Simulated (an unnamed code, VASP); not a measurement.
# Tl4BrCl3: results and run times by method

The system is a crystal of composition Tl4BrCl3. A relaxation of cell and atoms at the r²SCAN+rVV10 level (8 atoms, 6×6×6 k mesh) needed 58 s in the unnamed code, on 4 threads of an Arm Neoverse V2.

Starting cell: 8 atoms, space group I4/mmm, edges of 7.829 Å, angles of 131.7°, 131.7° and 70.6°, 32.71 Å³ per atom. Relaxation of cell and atoms, run with the unnamed code. Settings: plane waves to 500 eV with PAW; a 6×6×6 k mesh; no spin polarisation. r²SCAN+rVV10 took 58 s on 4 threads of an Arm Neoverse V2. Result: relaxed volume 33.20 Å³/atom, gap 2.34 eV.

The cell is the same as at the start above. Single point with forces and stress, run with VASP 6.6.1. Settings: plane waves to 500 eV with PAW (Br, Cl, Tl_d); a 6×6×6 k mesh; no spin polarisation. PBEsol result: gap 1.94 eV, pressure −0.1 GPa.

The r²SCAN+rVV10 run was launched with `dft run input.yaml --threads 4 --pin off --max-ram 4608MiB --backend cpu --events-out ev --progress --plain --runs-dir out`.

Times are wall-clock times, each measured once on a host shared with other jobs, which makes it rough. The times of the unnamed code are those of a development build of December 2026. Gaps are read on the k mesh, which can miss the band edges. Results belong to these settings; their convergence is not shown here.
